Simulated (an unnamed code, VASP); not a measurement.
# How long does HSE06 take for TaSe2?

The system is a slab of composition TaSe2. A run at the HSE06 level (3 atoms, 6×6×1 k mesh) needed 20 min in VASP, with 1 MPI rank on an AMD EPYC (Zen 5).

Cell: 3 atoms, edges of 3.471, 3.471 and 26.704 Å, angles of 90°, 90° and 120°. Single points with forces and stress, run with VASP 6.6.1. Settings: no spin polarisation.

| Method | Basis | k mesh | Gap (eV) | Largest force (eV/Å) | Wall time | Hardware |
| --- | --- | --- | --- | --- | --- | --- |
| PBE | PAW (Se, Ta_pv), 400 eV | 6×6×1 | none | 0.045 | 61 s | 1 MPI rank, Intel Xeon Platinum 8259CL (Cascade Lake) |
| r²SCAN | PAW (Se, Ta_pv), 440 eV | 12×12×1 | none | 0.289 | 12 min | 1 MPI rank, Intel Xeon Platinum 8481C (Sapphire Rapids) |
| HSE06 | PAW (Se, Ta_pv), 400 eV | 6×6×1 | none | 0.437 | 20 min | 1 MPI rank, AMD EPYC (Zen 5) |

No ratio to PBE is drawn for r²SCAN or HSE06, since the runs differ in hardware and settings. The times of r²SCAN and HSE06 include a first step with PBE, which took 2.4 min and 38 s.

The starting cell is the same as above. Relaxations of the atoms and part of the cell, run with the unnamed code. Settings: a 12×12×1 k mesh; no spin polarisation. Hardware for each run: 8 threads of an Intel Xeon at 2.7 GHz.

| Method | Basis | Gap (eV) |
| --- | --- | --- |
| PBE-D3(BJ) | PAW, 420 eV | none |
| r²SCAN | PAW, 500 eV | none |

Each step of the HSE06 run was launched with `mpirun -np 1 vasp_std > vasp.out`.

Times are wall-clock times, each measured once on a host shared with other jobs, which makes it rough. The unnamed code was a development build of December 2026. The results hold for the settings shown, and need not be converged.
